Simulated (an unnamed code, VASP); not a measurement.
# CaZn2P2: results and run times by method

The system is a crystal of composition CaZn2P2. A run at the HSE06 level (5 atoms, 6×6×2 k mesh) took 45 s in the unnamed code, on one NVIDIA H100 GPU and 2 threads of an AMD EPYC 7R13 (Zen 3).

Cell: 5 atoms, space group P-3m1, edges of 4.014, 4.014 and 6.811 Å, angles of 90°, 90° and 120°, 19.01 Å³ per atom. Single points with forces and stress, computed with the unnamed code. Settings: no spin polarisation.

| Method | Basis | k mesh | Gap (eV) | Pressure (GPa) | Largest force (eV/Å) | Wall time | Hardware | Notes |
| --- | --- | --- | --- | --- | --- | --- | --- | --- |
| PBE | PAW, 420 eV | 6×6×4 | 0.83 | 1.5 | 0.153 | 1.4 s | 4 threads, Arm Neoverse V2 | also fields on a grid |
| r²SCAN | PAW, 500 eV | 6×6×4 | 1.11 | 0.0 | 0.000 | 5.5 s | 2 threads, Arm Neoverse V2 |  |
| HSE06 | PAW, 420 eV | 6×6×2 | 1.52 | 1.3 | 0.132 | 45 s | 1 × NVIDIA H100 + 2 threads, AMD EPYC 7R13 (Zen 3) | also bands on a path |
| PBE0 | PAW, 420 eV | 6×6×2 | 2.17 | 1.1 | 0.121 | 23 s | 1 × NVIDIA H100 + 2 threads, AMD EPYC 7R13 (Zen 3) | also bands on a path |

No ratio to PBE is drawn for r²SCAN, HSE06 or PBE0, since the runs differ in hardware and settings.

The cell is the same as above. Single points with forces and stress, run with VASP 6.6.1. Settings: no spin polarisation.

| Method | Basis | k mesh | Gap (eV) | Pressure (GPa) | Largest force (eV/Å) | Notes |
| --- | --- | --- | --- | --- | --- | --- |
| LDA | PAW (Ca_sv, P, Zn), 500 eV | 12×12×4 | 0.70 | −4.2 | 0.050 | also fields on a grid |
| r²SCAN | PAW (Ca_sv, P, Zn), 550 eV | 12×12×4 | 1.12 | 0.1 | 0.022 |  |
| r²SCANh | PAW (Ca_sv, P, Zn), 440 eV | 6×6×2 | 1.61 | 0.1 | 0.015 |  |

Starting cell: 5 atoms, space group P-3m1, edges of 4.042, 4.042 and 6.836 Å, angles of 90°, 90° and 120°, 19.35 Å³ per atom. Relaxations of cell and atoms, run with the unnamed code. Settings: a 6×6×4 k mesh; no spin polarisation. Hardware for each run: 2 threads of an AMD EPYC 7R13 (Zen 3).

| Method | Basis | Relaxed volume (Å³/atom) | Gap (eV) | Wall time | Notes |
| --- | --- | --- | --- | --- | --- |
| LDA | PAW, 420 eV | 17.86 | 0.63 | 8.9 s | also fields on a grid |
| r²SCAN | PAW, 500 eV | 19.01 | 1.11 | 18 s |  |

No ratio is drawn from the two times, since the runs differ in settings.

The r²SCAN (unnamed code, relaxation) run was launched with `dft run input.yaml --threads 2 --pin off --max-ram 20275MiB --backend cpu --events-out ev --progress --plain --runs-dir out`.

Each time is the wall time of a single run on a shared host, where other jobs can slow it. Other jobs may have used the GPU too. The times of the unnamed code are those of a development build of December 2026. Gaps are read on the k mesh, which can miss the band edges. Results belong to these settings; their convergence is not shown here.
